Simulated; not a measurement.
# What PBE and PBE0 cost for C7H13AlO2

C7H13AlO2 has 23 atoms, and is taken here with a charge of +1 and with spin multiplicity 2. A run at the PBE0-D4/def2-TZVP level (394 basis functions) needed 14 s, on one NVIDIA H100 GPU and 2 threads of an AMD EPYC 7R13 (Zen 3). Every run below took under a minute.

Neighbour distances include: Al–O 1.88 Å, Al–C 1.97 Å, C–O 1.29 Å, C–C 1.41 to 1.51 Å. Single points, computed with an electronic-structure code. Settings: unrestricted; no search from other starts. Hardware for each run: one NVIDIA H100 GPU and 2 threads of an AMD EPYC 7R13 (Zen 3).
- PBE-D4 (def2-TZVP, 394 functions; started from an earlier run): 12 s; energy −666.79759 hartree
- B97 (def2-SVPD, 314 functions; also forces): 18 s; energy −666.73131 hartree
- PBE0-D4 (def2-TZVP, 394 functions): 14 s; energy −666.83931 hartree

No ratio to PBE-D4/def2-TZVP is drawn for B97/def2-SVPD or PBE0-D4/def2-TZVP, since the runs differ in settings. A busy host probably lengthened the runs of PBE-D4/def2-TZVP and PBE0-D4/def2-TZVP.

The PBE0-D4/def2-TZVP run was launched with `dft run in.yaml --threads 2 --pin off --events-out ev --progress --plain --max-ram 32768MiB --backend cuda --devices 0, --max-vram 18GiB`.

Times are wall-clock times, each measured once on a shared host, where other jobs can slow it. Other jobs may have used the GPU too. The program was a development build of December 2026, and later builds may differ in speed. Results belong to these settings; their convergence is not shown here.
